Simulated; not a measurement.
# What PBE and RPA@PBE cost for Au3O

Au3O has 4 atoms, and is taken here with a charge of +1 and with spin multiplicity 5, which need not be its ground state. A run at the RPA@PBE/def2-TZVP level (151 basis functions) finished in 8.0 s, on 4 threads of an Arm Neoverse V2, building on an earlier run. Every run below took under five minutes.

Neighbour distances: Au–Au 2.58 Å, Au–O 2.12 Å. Single points, computed with an electronic-structure code. Settings: def2-TZVP (151 functions); unrestricted; no search from other starts; core potential; started from an earlier run. Each one ran with 4 threads of an Arm Neoverse V2.

| Method | Energy (hartree) | Correlation energy (hartree) | Wall time | Notes |
| --- | --- | --- | --- | --- |
| PBE-D4 | −482.11914 | – | 3.7 s |  |
| B97M-V | −481.99713 | – | 15 s |  |
| r²SCAN-D4 | −482.20506 | – | 9.0 s |  |
| HF | −478.89074 | – | 3.2 s |  |
| PBE0-D4 | −481.95152 | – | 5.5 s |  |
| r²SCAN0-D4 | −481.99006 | – | 11 s |  |
| ωB97M-V | −481.74119 | – | 59 s |  |
| B2PLYP | −481.40267 | – | 9.0 s | 1 frozen orbital |
| RPA@PBE | −480.73173 | −1.98369 | 8.0 s | 1 frozen orbital |

No ratio to PBE-D4 is drawn for the higher levels, because of a start from an earlier run.

The RPA@PBE run was launched with `dft run in.yaml --threads 4 --pin off --events-out ev --progress --plain --max-ram 3916MiB`.

Times are wall-clock times, each measured once on a shared host, where other jobs can slow it. The times of the program are those of a development build of December 2026. Results belong to these settings; their convergence is not shown here.
